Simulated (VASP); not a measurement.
# CoSi: results and run times by method

The system is a crystal of composition CoSi. A run at the r²SCAN level (2 atoms, 14×14×14 k mesh) took 3.3 min in VASP, with 1 MPI rank on an Intel Xeon 6975P-C (Granite Rapids). Every run below took under five minutes.

Cell: 2 atoms, space group F-43m, edges of 3.597 Å, angles of 60°, 16.46 Å³ per atom. Single points with populations, computed with VASP 6.6.1. Settings: plane waves to 520 eV with PAW (Co, Si); a 14×14×14 k mesh; spin-polarised. Each run used 1 MPI rank on an Intel Xeon 6975P-C (Granite Rapids).
- PBE: 56 s; no gap, pressure 0.0 GPa
- r²SCAN: 3.3 min; no gap, pressure −2.4 GPa

No cost ratio is given, because of possibly different states. The time of r²SCAN includes a first step with PBE, which took 46 s. A busy host probably lengthened the runs of PBE and r²SCAN.

Each step of the r²SCAN run was launched with `mpirun -np 1 vasp_std > vasp.out`.

Times are wall-clock times, each measured once on a host shared with other jobs, which makes it rough. Some runs may not have reached the lowest state. The results hold for the settings shown, and need not be converged.
